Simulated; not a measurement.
# What PBE and r²SCAN cost for Nb3P

The system is a crystal of composition Nb3P. A relaxation of cell and atoms at the r²SCAN level (4 atoms, 4×4×4 k mesh) took 20 s, on 1 thread of an Arm Neoverse V1. Every run below took under a minute.

Starting cell: 4 atoms, space group Fm-3m, edges of 4.655 Å, angles of 60°, 17.83 Å³ per atom. Relaxations of cell and atoms, run with an electronic-structure code. Settings: a 4×4×4 k mesh; no spin polarisation.

| Method | Basis | Relaxed volume (Å³/atom) | Gap (eV) | Wall time | Hardware |
| --- | --- | --- | --- | --- | --- |
| PBE | PAW, 420 eV | 16.22 | none | 9.3 s | 1 thread, Intel Xeon Platinum 8259CL (Cascade Lake) |
| r²SCAN | PAW, 500 eV | 16.08 | none | 20 s | 1 thread, Arm Neoverse V1 |

No ratio is drawn from the two times, since the runs differ in hardware and settings.

The r²SCAN run was launched with `dft run input.yaml --threads 1 --pin off --max-ram 3072MiB --backend cpu --events-out ev --progress --plain --runs-dir out`.

Each time is the wall time of a single run on a shared host, where other jobs can slow it. The program was a development build of December 2026, and later builds may differ in speed. Results belong to these settings; their convergence is not shown here.
